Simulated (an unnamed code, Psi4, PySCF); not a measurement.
# Timings for C2H4S: PBE, CCSDT(Q) and more

C2H4S has 7 atoms, and is taken here as neutral and with spin multiplicity 1. A run at the CCSDT(Q)/cc-pV(T+d)Z level (155 basis functions) finished in 63 s in the unnamed code, on one NVIDIA H100 GPU and 5 threads of an AMD EPYC 7R13 (Zen 3).

Neighbour distances: C–S 1.81 Å, C–C 1.48 Å, C–H 1.08 Å. Single points, run with the unnamed code.

| Method | Basis | Energy (hartree) | Correlation energy (hartree) | HOMO–LUMO gap (eV) | Dipole (D) | Wall time | Hardware | Notes |
| --- | --- | --- | --- | --- | --- | --- | --- | --- |
| LDA | cc-pV(T+d)Z (155 functions) | −474.71766 | – | – | – | 1.3 s | 1 × NVIDIA H100 + 5 threads, AMD EPYC 7R13 (Zen 3) |  |
| PBE | cc-pV(T+d)Z (155 functions) | −476.55270 | – | 4.51 | – | 1.4 s | 1 × NVIDIA H100 + 5 threads, AMD EPYC 7R13 (Zen 3) |  |
| B97M-V | cc-pV(T+d)Z (155 functions) | −476.73353 | – | – | – | 1.5 s | 1 × NVIDIA H100 + 5 threads, AMD EPYC 7R13 (Zen 3) |  |
| r²SCAN | cc-pV(T+d)Z (155 functions) | −476.75493 | – | – | 1.97 | 1.4 s | 1 × NVIDIA H100 + 5 threads, AMD EPYC 7R13 (Zen 3) | also forces |
| HF | cc-pV(T+d)Z (155 functions) | −475.61259 | – | – | – | 2.1 s | 1 thread, AMD EPYC 7R13 (Zen 3) | unrestricted |
| B3LYP | cc-pV(T+d)Z (155 functions) | −476.85171 | – | – | – | 1.5 s | 1 × NVIDIA H100 + 5 threads, AMD EPYC 7R13 (Zen 3) |  |
| HSE06 | cc-pV(T+d)Z (155 functions) | −476.58487 | – | – | – | 5.5 s | 1 × NVIDIA H100 + 5 threads, AMD EPYC 7R13 (Zen 3) |  |
| r²SCAN0 | cc-pV(T+d)Z (155 functions) | −476.74394 | – | – | – | 1.4 s | 1 × NVIDIA H100 + 5 threads, AMD EPYC 7R13 (Zen 3) |  |
| B2PLYP | cc-pV(T+d)Z (155 functions) | −476.62971 | – | – | – | 2.3 s | 1 × NVIDIA H100 + 5 threads, AMD EPYC 7R13 (Zen 3) | 7 frozen orbitals |
| RPA@PBE | cc-pV(T+d)Z (155 functions) | −476.44315 | −0.85807 | – | – | 1.7 s | 1 × NVIDIA H100 + 5 threads, AMD EPYC 7R13 (Zen 3) | 7 frozen orbitals |
| SC-NEVPT2(8,8) | cc-pV(D+d)Z (71 functions) | −475.97898 | – | – | – | 11 s | 1 thread, AMD EPYC 7R13 (Zen 3) | frozen core |
| CCSD(T) | cc-pV(T+d)Z (155 functions) | −476.18440 | −0.57179 | – | – | 2.6 s | 1 × NVIDIA H100 + 5 threads, AMD EPYC 7R13 (Zen 3) | 7 frozen orbitals; also forces |
| CCSD(T) | cc-pV(Q+d)Z (294 functions) | −476.22552 | −0.60439 | – | – | 6.0 s | 1 × NVIDIA H100 + 5 threads, AMD EPYC 7R13 (Zen 3) | 7 frozen orbitals |
| BCCD(T) | cc-pV(T+d)Z (155 functions) | −476.18453 | −0.57192 | – | – | 2.0 s | 1 × NVIDIA H100 + 5 threads, AMD EPYC 7R13 (Zen 3) | 7 frozen orbitals |
| CCSDT(Q) | cc-pV(T+d)Z (155 functions) | −476.18634 | −0.57373 | – | – | 63 s | 1 × NVIDIA H100 + 5 threads, AMD EPYC 7R13 (Zen 3) | 7 frozen orbitals |
| CCSDTQ | 6-31G (39 functions) | −475.74479 | −0.27237 | – | – | 8.0 s | 1 × NVIDIA H100 + 5 threads, AMD EPYC 7R13 (Zen 3) | 7 frozen orbitals |
| full CI | STO-3G (23 functions) | −470.45326 | – | – | – | 3.7 s | 1 × NVIDIA H100 + 5 threads, AMD EPYC 7R13 (Zen 3) | 7 frozen orbitals |

No ratio to PBE/cc-pV(T+d)Z is drawn for the higher levels, because of different hardware or settings or a GPU on a shared host. CCSDT(Q)/cc-pV(T+d)Z lies 1.94 millihartree below CCSD(T)/cc-pV(T+d)Z.

Another geometry was used too. Neighbour distances: C–S 1.80 Å, C–C 1.48 Å, C–H 1.08 Å. Single points, run with Psi4 1.11. Settings: aug-cc-pVDZ (109 functions).

| Method | Energy (hartree) | Correlation energy (hartree) | HOMO–LUMO gap (eV) | Dipole (D) | Hardware | Notes |
| --- | --- | --- | --- | --- | --- | --- |
| PBE | −476.51617 | – | 4.52 | 1.87 | 1 thread, AMD EPYC 7571 |  |
| r²SCAN | −476.71859 | – | 5.06 | 1.97 | 1 thread, Intel Xeon Platinum 8375C (Ice Lake) | also forces |
| HF | −475.57714 | – | 10.43 | 2.19 | 1 thread, Intel Xeon 6975P-C (Granite Rapids) | also forces |
| PBE0 | −476.56241 | – | 6.58 | 1.95 | 1 thread, Intel Xeon Platinum 8375C (Ice Lake) | also forces |
| DSD-PBEP86 | −476.30233 | – | – | – | 1 thread, Intel Xeon Platinum 8375C (Ice Lake) | 7 frozen orbitals; density fitting for correlation |
| MP2 | −476.00865 | −0.43152 | – | – | 1 thread, Intel Xeon 6975P-C (Granite Rapids) | 7 frozen orbitals |
| MP3 | −476.03893 | −0.46180 | – | – | 1 thread, Intel Xeon Platinum 8375C (Ice Lake) | 7 frozen orbitals |
| CCSD(T) | −476.06022 | −0.48308 | – | – | 1 thread, AMD EPYC 7571 | 7 frozen orbitals |

MP2 gives 89 % of the correlation energy of CCSD(T).

Neighbour distances at the start: C–S 1.83 Å, C–C 1.49 Å, C–H 1.10 Å. Geometry optimisations, computed with the unnamed code.

| Method | Basis | Energy (hartree) | Dipole (D) | Wall time | Hardware | Notes |
| --- | --- | --- | --- | --- | --- | --- |
| PBE-D4 | def2-SVP (66 functions) | −476.32343 | 1.75 | 3.0 s | 2 threads, Arm Neoverse V1 |  |
| r²SCAN-D4 | def2-TZVPP (160 functions) | −476.75147 | 1.96 | 23 s | 4 threads, Intel Xeon at 2.5 GHz (Skylake/Cascade Lake) |  |
| B3LYP-D4 | def2-TZVPP (160 functions) | −476.85435 | 1.91 | 17 s | 4 threads, Intel Xeon at 2.5 GHz (Skylake/Cascade Lake) |  |
| B2PLYP | def2-TZVPP (160 functions) | −476.62475 | – | 28 s | 4 threads, Arm Neoverse V1 | 7 frozen orbitals |

No ratio to PBE-D4/def2-SVP is drawn for r²SCAN-D4/def2-TZVPP, B3LYP-D4/def2-TZVPP or B2PLYP/def2-TZVPP, since the runs differ in hardware and settings.

Neighbour distances: C–S 1.80 Å, C–C 1.48 Å, C–H 1.08 Å. Single points, run with PySCF 2.14.0. Settings: aug-cc-pVDZ (109 functions). Each run used 1 thread of an Intel Xeon at 2.7 GHz.

| Method | Energy (hartree) | Correlation energy (hartree) | HOMO–LUMO gap (eV) | Dipole (D) | Notes |
| --- | --- | --- | --- | --- | --- |
| PBE | −476.51617 | – | 4.52 | 1.87 |  |
| r²SCAN | −476.71856 | – | 5.06 | 1.97 |  |
| PBE0 | −476.56241 | – | 6.58 | 1.95 |  |
| B2PLYP | −476.56670 | – | – | – | 7 frozen orbitals |
| CCSD(T) | −476.06022 | −0.48308 | – | – | 7 frozen orbitals |

The CCSDT(Q)/cc-pV(T+d)Z run was launched with `dft run in.yaml --threads 5 --pin off --events-out ev --progress --plain --max-ram 130560MiB --backend cuda --devices 0, --max-vram 75GiB`.

Times are wall-clock times, each measured once on a shared host, where other jobs can slow it. The times of the unnamed code are those of a development build of December 2026. Unless noted, its times include a search for a lower state from other starts. The results hold for the settings shown, and need not be converged.
